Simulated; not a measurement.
The cost of calculations on C8H16O

C8H16O (SMILES CC(=O)C(C)(C)C(C)C) has 25 atoms, and is taken here as neutral and with spin multiplicity 1. A run at the CCSD(T)/def2-TZVPP level (503 basis functions) took 53 s, on one NVIDIA H100 GPU and 4 threads of an AMD EPYC 7R13 (Zen 3).

Neighbour distances: C–O 1.21 Å, C–C 1.51 to 1.55 Å, C–H 1.09 Å. Single points, run with an electronic-structure code. Each run used one NVIDIA H100 GPU and 4 threads of an AMD EPYC 7R13 (Zen 3).

Method     Basis                       Energy (hartree)  Correlation energy (hartree)  HOMO–LUMO gap (eV)  Dipole (D)  Wall time  Notes
BLYP-D4    def2-TZVPP (503 functions)  −389.70949        –                             4.01                –           2.6 s
revPBE-D4  def2-TZVPP (503 functions)  −389.80752        –                             3.99                –           3.4 s
B97M-V     def2-TZVPP (503 functions)  −389.86081        –                             4.77                –           7.0 s
r²SCAN-D4  def2-TZVPP (503 functions)  −389.63832        –                             4.49                2.55        7.0 s      also forces
HSE06-D4   def2-TZVPP (503 functions)  −389.38881        –                             5.88                –           4.3 s
PBE0-D4    def2-TZVPP (503 functions)  −389.41386        –                             6.67                –           3.9 s
ωB97X-V    def2-TZVPP (503 functions)  −389.76109        –                             11.47               –           6.5 s
B2PLYP     def2-TZVPP (503 functions)  −389.51210        –                             –                   –           6.5 s      9 frozen orbitals
MP2        def2-QZVPP (993 functions)  −389.02008        −1.73140                      –                   –           9.0 s      9 frozen orbitals
RPA@PBE    def2-TZVPP (503 functions)  −389.85733        −2.67704                      –                   –           6.5 s      9 frozen orbitals
CCSD(T)    def2-TZVPP (503 functions)  −389.04586        −1.77494                      –                   –           53 s       9 frozen orbitals

No ratio to BLYP-D4/def2-TZVPP is drawn for the higher levels, because of different settings or a GPU on a shared host.

The CCSD(T)/def2-TZVPP run was launched with:
    dft run in.yaml --threads 4 --pin off --events-out ev --progress --plain --max-ram 41984MiB --backend cuda --devices 0, --max-vram 37GiB

Each time is the wall time of a single run on a shared host, where other jobs can slow it. Other jobs may have used the GPU too. The times of the program are those of a development build of December 2026. Unless noted, its times include a search for a lower state from other starts. Results belong to these settings; their convergence is not shown here.
